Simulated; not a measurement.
# The cost of calculations on Li5H10

Li5H10 has 15 atoms, and is taken here with a charge of −1 and with spin multiplicity 1. A run at the CCSD(T)/def2-TZVPD level (175 basis functions) finished in 28 s, on 4 threads of an Arm Neoverse V2, building on an earlier run. Every run below took under a minute.

Neighbour distances: Li–Li 2.35 to 2.56 Å, Li–H 1.79 to 1.98 Å, H–H 0.77 Å. Single points, run with an electronic-structure code. Settings: def2-TZVPD (175 functions); no search from other starts; started from an earlier run. Each run used 4 threads of an Arm Neoverse V2.
- PBE-D4 (also forces): 1.8 s; energy −43.47937 hartree, HOMO–LUMO gap 3.04 eV
- B97M-V: 7.0 s; energy −43.80009 hartree, HOMO–LUMO gap 3.42 eV
- r²SCAN-D4: 2.6 s; energy −43.58557 hartree, HOMO–LUMO gap 3.73 eV
- PBE0-D4: 1.8 s; energy −43.51205 hartree, HOMO–LUMO gap 4.42 eV
- r²SCANh-D4: 2.7 s; energy −43.58423 hartree, HOMO–LUMO gap 4.19 eV
- CCSD(T) (no frozen orbitals): 28 s; energy −43.49327 hartree, correlation energy −0.46113 hartree

No ratio to PBE-D4 is drawn for the higher levels, since the runs differ in settings.

The CCSD(T) run was launched with `dft run in.yaml --threads 4 --pin off --events-out ev --progress --plain --max-ram 3916MiB`.

Times are wall-clock times, each measured once on a shared host, where other jobs can slow it. The program was a development build of December 2026, and later builds may differ in speed. The results hold for the settings shown, and need not be converged.
